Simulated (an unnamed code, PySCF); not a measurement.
# What r²SCAN and CCSD(T) cost for C4H9BFP

C4H9BFP (SMILES [BH3-][PH+]1CC=C(F)C1) has 16 atoms, and is taken here as neutral and with spin multiplicity 1. A run at the CCSD(T)/def2-SVP level (147 basis functions) took 29 s in the unnamed code, on 4 threads of an Arm Neoverse V1.

Neighbour distances include: C–P 1.86 Å, B–P 1.92 Å, C–F 1.34 Å, C–C 1.34 to 1.51 Å. Single points, run with the unnamed code. Hardware for each run: 4 threads of an Arm Neoverse V1.
- MP2 (def2-TZVPP, 354 functions; 11 frozen orbitals): 9.9 s; energy −622.84286 hartree, correlation energy −1.18635 hartree
- CCSD(T) (def2-SVP, 147 functions; 11 frozen orbitals): 29 s; energy −622.26519 hartree, correlation energy −1.05607 hartree

No cost ratio is given, since the runs differ in settings.

Another geometry was used too. Neighbour distances include: C–P 1.85 Å, B–P 1.90 Å, C–F 1.33 Å, C–C 1.34 to 1.50 Å. TDDFT calculation with polarisability, computed with PySCF 2.14.0 (with in-house routines). Settings: def2-SVPD (219 functions); density fitting; continuum solvent, tetrahydrofuran; PBE0 (6 singlets). Result: lowest singlet excitation 6.47 eV, HOMO–LUMO gap 7.41 eV.

Another geometry was used too. Neighbour distances include: C–P 1.85 Å, B–P 1.91 Å, C–F 1.35 Å, C–C 1.32 to 1.50 Å. Single point, run with the unnamed code. Settings: def2-SVP (147 functions); no search from other starts. r²SCAN-D4 took 2.2 s on 4 threads of an Arm Neoverse V1. Result: energy −623.35778 hartree.

The CCSD(T)/def2-SVP run was launched with `dft run input.yaml --threads 4 --pin off --max-ram 7830MiB --events-out events.jsonl --progress --plain --runs-dir runs`.

Times are wall-clock times, each measured once on a shared host, where other jobs can slow it. The unnamed code was a development build of December 2026, and later builds may differ in speed. Unless noted, its times include a search for a lower state from other starts. Results belong to these settings; their convergence is not shown here.
